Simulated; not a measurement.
How long does CCSDT(Q) take for AlPH?

AlPH has 3 atoms, and is taken here with a charge of +1 and with spin multiplicity 5, which need not be its ground state. A run at the CCSDT(Q)/cc-pVTZ level (82 basis functions) needed 3.7 s, on one NVIDIA H100 GPU and 2 threads of an AMD EPYC 7R13 (Zen 3). Every run below took under a minute.

Neighbour distances: Al–P 2.39 Å, Al–H 1.61 Å. Single points, run with an electronic-structure code.

Method    Basis                       Energy (hartree)  Correlation energy (hartree)  Wall time  Hardware                                            Notes
PBE       cc-pVTZ (82 functions)      −583.66087        –                             1.1 s      1 thread, AMD EPYC 7R13 (Zen 3)                     unrestricted
r²SCAN    cc-pVTZ (82 functions)      −583.90550        –                             2.9 s      1 thread, AMD EPYC 7R13 (Zen 3)                     unrestricted
HF        cc-pVTZ (82 functions)      −582.90454        –                             0.67 s     1 thread, AMD EPYC 7R13 (Zen 3)                     unrestricted
B3LYP     cc-pVTZ (82 functions)      −583.99467        –                             1.5 s      1 thread, AMD EPYC 7R13 (Zen 3)                     unrestricted
HSE06     cc-pVTZ (82 functions)      −583.70164        –                             1.6 s      1 thread, AMD EPYC 7R13 (Zen 3)                     unrestricted
PBE0      cc-pVTZ (82 functions)      −583.71428        –                             1.4 s      1 thread, AMD EPYC 7R13 (Zen 3)                     unrestricted
B2PLYP    cc-pVTZ (82 functions)      −583.71785        –                             2.0 s      1 thread, AMD EPYC 7R13 (Zen 3)                     10 frozen orbitals; unrestricted
MP2       def2-SVPD (56 functions)    −582.80128        −0.10305                      0.84 s     1 thread, Arm Neoverse V1                           10 frozen orbitals; unrestricted; also forces
RPA@PBE   cc-pVTZ (82 functions)      −583.17598        −0.29588                      1.4 s      1 thread, AMD EPYC 7R13 (Zen 3)                     10 frozen orbitals; unrestricted
CCSD(T)   cc-pVTZ (82 functions)      −583.06515        −0.16059                      3.3 s      1 thread, AMD EPYC 7R13 (Zen 3)                     10 frozen orbitals; unrestricted
CCSD(T)   def2-QZVPP (170 functions)  −583.07987        −0.16857                      16 s       1 × NVIDIA H100 + 2 threads, AMD EPYC 7R13 (Zen 3)  10 frozen orbitals; unrestricted
CCSDT     6-31G (28 functions)        −582.88188        −0.05278                      1.6 s      1 thread, Arm Neoverse V1                           10 frozen orbitals; unrestricted
CCSDT(Q)  cc-pVTZ (82 functions)      −583.06684        −0.16228                      3.7 s      1 × NVIDIA H100 + 2 threads, AMD EPYC 7R13 (Zen 3)  10 frozen orbitals; unrestricted
CCSDTQ    cc-pVDZ (41 functions)      −583.01842        −0.13320                      24 s       1 × NVIDIA H100 + 2 threads, AMD EPYC 7R13 (Zen 3)  10 frozen orbitals; unrestricted
full CI   6-31G (28 functions)        −582.88190        –                             13 s       1 thread, Arm Neoverse V1                           10 frozen orbitals; restricted open-shell

No ratio to PBE/cc-pVTZ is drawn for the higher levels, because of different hardware or settings or searches for a lower state. CCSDT(Q)/cc-pVTZ lies 1.69 millihartree below CCSD(T)/cc-pVTZ.

The CCSDT(Q)/cc-pVTZ run was launched with:
    dft run in.yaml --threads 2 --pin off --events-out ev --progress --plain --max-ram 23808MiB --backend cuda --devices 0, --max-vram 18GiB

Each time is the wall time of a single run on a host shared with other jobs, which makes it rough. Other jobs may have used the GPU too. The program was a development build of December 2026, and later builds may differ in speed. Unless noted, its times include a search for a lower state from other starts. The results hold for the settings shown, and need not be converged.
